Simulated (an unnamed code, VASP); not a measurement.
# The cost of calculations on LaHf3Si4O15

The system is a supercell of composition LaHf3Si4O15 with a charge of −1 per cell. A run at the HSE06 level (23 atoms, 1×1×1 shifted k mesh) needed 11 s in the unnamed code, on one NVIDIA H100 GPU and 2 threads of an AMD EPYC 7R13 (Zen 3), building on an earlier run.

Cell: 23 atoms, edges of 6.647, 6.647 and 6.015 Å, angles of 90°, 11.55 Å³ per atom. Single points with forces, run with the unnamed code. Settings: a 1×1×1 shifted k mesh; no spin polarisation. Hardware for each run: one NVIDIA H100 GPU and 2 threads of an AMD EPYC 7R13 (Zen 3).

| Method | Basis | Gap (eV) | Largest force (eV/Å) | Wall time | Notes |
| --- | --- | --- | --- | --- | --- |
| PBE | PAW (an earlier set), 550 eV | 3.06 | 0.012 | 2.4 s |  |
| r²SCAN | PAW (an earlier set), 500 eV | 3.42 | 0.540 | 2.4 s |  |
| HSE06 | PAW (an earlier set), 420 eV | 4.33 | 0.630 | 11 s | started from an earlier run; also populations and analysis of states |

No ratio to PBE is drawn for r²SCAN or HSE06, since the runs differ in settings.

The cell is the same as above. Single points with forces and stress, computed with VASP 6.6.1. Settings: no spin polarisation.

| Method | Basis | k mesh | Largest force (eV/Å) | Hardware | Notes |
| --- | --- | --- | --- | --- | --- |
| PBE | PAW (Hf_pv, La, O, Si), 520 eV | 1×1×1 | 0.742 | 1 MPI rank, Intel Xeon |  |
| r²SCAN | PAW (Hf_pv, La, O, Si), 580 eV | 1×1×1 shifted | 0.475 | 1 MPI rank, AMD EPYC (Zen 5) | symmetry off |
| HSE06 | PAW (Hf_pv, La, O, Si), 520 eV | 1×1×1 shifted | 0.578 | 1 MPI rank, AMD EPYC (Zen 5) | PRECFOCK = Fast; symmetry off |

Each step of the HSE06 (VASP) run was launched with `mpirun -np 1 vasp_std > vasp.out`.

Times are wall-clock times, each measured once on a shared host, where other jobs can slow it. Other jobs may have used the GPU too. The times of the unnamed code are those of a development build of December 2026. Gaps lie between the cell's highest filled and lowest empty level on the k mesh. The 1×1×1 mesh is coarse, and a denser one would cost more. The results hold for the settings shown, and need not be converged.
